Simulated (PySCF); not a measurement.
# Timings for C5H5Cl3Si: CAM-B3LYP and BHandHLYP

C5H5Cl3Si (SMILES Cl[Si](Cl)(Cl)C1C=CC=C1) has 14 atoms, and is taken here as neutral and with spin multiplicity 1. An NMR calculation at the BHandHLYP/pcSseg-1 level (206 basis functions) needed 32 s in PySCF, on 1 thread of an Arm Neoverse V1. Every run below took under a minute.

Neighbour distances: Si–Cl 2.04 to 2.05 Å, Si–C 1.88 Å, C–C 1.36 to 1.49 Å, C–H 1.09 to 1.10 Å. NMR calculation, run with PySCF 2.14.0 (with in-house routines). Settings: pcSseg-1 (206 functions); density fitting. BHandHLYP took 32 s on 1 thread of an Arm Neoverse V1. Result: mean C shielding 58.4 ppm, mean H shielding 25.31 ppm, HOMO–LUMO gap 7.63 eV.

Neighbour distances: Si–Cl 2.04 to 2.05 Å, Si–C 1.88 Å, C–C 1.36 to 1.49 Å, C–H 1.09 to 1.10 Å. NMR calculation, computed with PySCF 2.14.0 (with in-house routines). Settings: pcSseg-1 (206 functions); density fitting. CAM-B3LYP took 53 s on 1 thread of an Arm Neoverse V2. Result: mean C shielding 55.1 ppm, mean H shielding 25.17 ppm, HOMO–LUMO gap 8.11 eV.

Each time is the wall time of a single run on a shared host, where other jobs can slow it. The results hold for the settings shown, and need not be converged.
